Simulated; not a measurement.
Pb2H6O5 at 2 levels of theory: results, times and hardware

Pb2H6O5 has 13 atoms, and is taken here as neutral and with spin multiplicity 3, which need not be its ground state. A run at the PBE0-D4/def2-TZVP level (291 basis functions) finished in 31 s, on 4 threads of an Arm Neoverse V2. Every run below took under a minute.

Neighbour distances: Pb–Pb 3.37 Å, Pb–O 2.24 to 2.62 Å, O–H 0.97 to 0.99 Å. No bond of normal length joins Pb2H4O4 and H2O, which come within 1.86 Å. Single points, computed with an electronic-structure code. Settings: def2-TZVP (291 functions); unrestricted; no search from other starts; core potential. Hardware for each run: 4 threads of an Arm Neoverse V2.

Method   Energy (hartree)  Wall time  Notes
PBE-D4   −765.35932        13 s       started from an earlier run
PBE0-D4  −765.25271        31 s

No ratio is drawn from the two times, since the runs differ in settings.

The PBE0-D4 run was launched with:
    dft run in.yaml --threads 4 --pin off --events-out ev --progress --plain --max-ram 8704MiB

Times are wall-clock times, each measured once on a shared host, where other jobs can slow it. The times of the program are those of a development build of December 2026. Results belong to these settings; their convergence is not shown here.
